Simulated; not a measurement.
# The cost of calculations on Cd2Te2

Cd2Te2 has 4 atoms, and is taken here with a charge of −1 and with spin multiplicity 2. A run at the RPA@PBE/def2-TZVPD level (198 basis functions) finished in 16 s, on 4 threads of an Arm Neoverse V2, building on an earlier run. Every run below took under a minute.

Neighbour distances: Cd–Te 2.66 to 3.01 Å, Cd–Cd 3.00 Å. Single points, run with an electronic-structure code. Settings: unrestricted; no search from other starts. Hardware for each run: 4 threads of an Arm Neoverse V2.

| Method | Basis | Energy (hartree) | Correlation energy (hartree) | Wall time | Notes |
| --- | --- | --- | --- | --- | --- |
| BLYP-D4 | def2-TZVPD (198 functions) | −871.60467 | – | 7.5 s | core potential; started from an earlier run |
| PBE-D4 | def2-TZVPD (198 functions) | −871.78200 | – | 5.5 s | core potential; started from an earlier run |
| r²SCAN-D4 | def2-TZVPD (198 functions) | −872.10737 | – | 15 s | core potential; started from an earlier run; also forces |
| HF | STO-3G (108 functions) | −23917.55059 | – | 4.3 s |  |
| PBE0-D4 | def2-TZVPD (198 functions) | −871.79429 | – | 12 s | core potential; started from an earlier run |
| ωB97M-V | def2-TZVPD (198 functions) | −871.59036 | – | 28 s | core potential; started from an earlier run |
| MP2 | def2-TZVPD (198 functions) | −869.84495 | −1.92925 | 9.5 s | 8 frozen orbitals; core potential; started from an earlier run |
| RPA@PBE | def2-TZVPD (198 functions) | −870.30054 | −2.46455 | 16 s | 8 frozen orbitals; core potential; started from an earlier run |

No ratio to PBE-D4/def2-TZVPD is drawn for the higher levels, because of different settings or a start from an earlier run. The highest filled level lies above zero in at least one run, where the extra charge is then held only by the finite basis.

The RPA@PBE/def2-TZVPD run was launched with `dft run in.yaml --threads 4 --pin off --events-out ev --progress --plain --max-ram 4787MiB`.

Each time is the wall time of a single run on a host shared with other jobs, which makes it rough. The times of the program are those of a development build of December 2026. The results hold for the settings shown, and need not be converged.
